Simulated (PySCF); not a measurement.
# The cost of calculations on C4H10N

C4H10N (SMILES CC=[N+](C)C) has 15 atoms, and is taken here with a charge of +1 and with spin multiplicity 1. An NMR calculation at the PBE0/pcSseg-1 level (135 basis functions) finished in 16 s in PySCF, on 1 thread of an Intel Xeon Platinum 8259CL (Cascade Lake). Every run below took under a minute.

Neighbour distances: C–N 1.29 to 1.46 Å, C–C 1.47 Å, C–H 1.09 to 1.10 Å. NMR calculation with field gradients, computed with PySCF 2.14.0 (with in-house routines). Settings: pcSseg-1 (135 functions); density fitting. PBE0 took 16 s on 1 thread of an Intel Xeon Platinum 8259CL (Cascade Lake). Result: mean C shielding 107.5 ppm, mean H shielding 27.37 ppm, HOMO–LUMO gap 7.74 eV.

Neighbour distances: C–N 1.29 to 1.46 Å, C–C 1.47 Å, C–H 1.09 to 1.10 Å. Single point, computed with PySCF 2.14.0 (with in-house routines). Settings: ma-def2-SVP (140 functions); density fitting. ωB97X-D3(BJ) took 5.8 s on 1 thread of an Arm Neoverse V1. Result: energy −212.90709 hartree, HOMO–LUMO gap 12.35 eV.

Times are wall-clock times, each measured once on a host shared with other jobs, which makes it rough. The results hold for the settings shown, and need not be converged.
